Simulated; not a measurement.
What PBE and CCSD(T) cost for Mg2F4

Mg2F4 has 6 atoms, and is taken here as neutral and with spin multiplicity 1. A run at the CCSD(T)/def2-SVP level (92 basis functions) took 6.0 s, on 4 threads of an Arm Neoverse V2, building on an earlier run. Every run below took under ten seconds.

Neighbour distances: Mg–Mg 2.90 Å, Mg–F 1.76 to 1.90 Å. Single points, run with an electronic-structure code. Settings: no search from other starts. Hardware for each run: 4 threads of an Arm Neoverse V2.

Method     Basis                      Energy (hartree)  Correlation energy (hartree)  HOMO–LUMO gap (eV)  Wall time  Notes
LDA        def2-TZVP (188 functions)  −795.63689        –                             5.39                0.70 s     started from an earlier run
PBE-D4     def2-TZVP (188 functions)  −799.43977        –                             5.35                1.2 s      started from an earlier run
r²SCAN-D4  def2-TZVP (188 functions)  −799.85756        –                             6.28                2.3 s      started from an earlier run
HF         STO-3G (38 functions)      −786.64542        –                             18.85               0.10 s
HSE06-D4   def2-TZVP (188 functions)  −799.44480        –                             7.27                1.7 s      started from an earlier run
PBE0-D4    def2-TZVP (188 functions)  −799.47218        –                             8.05                1.6 s      started from an earlier run
ωB97X-V    def2-TZVP (188 functions)  −799.86098        –                             12.37               3.7 s      started from an earlier run
PBE-QIDH   def2-TZVP (188 functions)  −799.36633        –                             –                   2.8 s      6 frozen orbitals; started from an earlier run
MP2        def2-TZVP (188 functions)  −798.92786        −1.41815                      –                   1.4 s      6 frozen orbitals; started from an earlier run
RPA@PBE    def2-TZVP (188 functions)  −799.52393        −2.07931                      –                   3.0 s      6 frozen orbitals; started from an earlier run
CCSD(T)    def2-SVP (92 functions)    −797.72732        −0.84930                      –                   6.0 s      6 frozen orbitals; started from an earlier run

No ratio to PBE-D4/def2-TZVP is drawn for the higher levels, because of different settings or a start from an earlier run.

The CCSD(T)/def2-SVP run was launched with:
    dft run in.yaml --threads 4 --pin off --events-out ev --progress --plain --max-ram 3916MiB

Times are wall-clock times, each measured once on a host shared with other jobs, which makes it rough. The program was a development build of December 2026, and later builds may differ in speed. The results hold for the settings shown, and need not be converged.
